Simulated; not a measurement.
# CH3BSSi at 6 levels of theory: results, times and hardware

CH3BSSi has 7 atoms, and is taken here as neutral and with spin multiplicity 1. A run at the CCSD(T)/def2-TZVPP level (188 basis functions) finished in 20 s, on 2 threads of an Intel Xeon 6975P-C (Granite Rapids).

Neighbour distances: Si–S 2.19 Å, B–S 1.71 Å, B–C 1.45 Å, Si–H 1.48 Å. Single points, computed with an electronic-structure code. Settings: def2-TZVPP (188 functions). Each one ran with 2 threads of an Intel Xeon 6975P-C (Granite Rapids).

| Method | Energy (hartree) | Correlation energy (hartree) | HOMO–LUMO gap (eV) | Wall time | Notes |
| --- | --- | --- | --- | --- | --- |
| PBE-D4 | −751.88654 | – | – | 3.0 s |  |
| r²SCAN-D4 | −752.19958 | – | – | 4.2 s |  |
| B3LYP-D4 | −752.35650 | – | – | 2.3 s |  |
| PBE0-D4 | −751.95126 | – | 2.10 | 2.9 s |  |
| ωB97M-V | −752.22897 | – | – | 14 s |  |
| CCSD(T) | −751.22597 | −0.58601 | – | 20 s | 12 frozen orbitals |

At the same numerical settings on the same kind of machine, r²SCAN-D4 took about 1.4 times as long as PBE-D4, ωB97M-V about 4.6 times and CCSD(T) about 6.6 times.

The CCSD(T) run was launched with `dft run in.yaml --threads 2 --pin off --events-out ev --progress --plain --max-ram 4352MiB`.

Each time is the wall time of a single run on a host shared with other jobs, which makes it rough. The program was a development build of December 2026, and later builds may differ in speed. Unless noted, its times include a search for a lower state from other starts. Results belong to these settings; their convergence is not shown here.
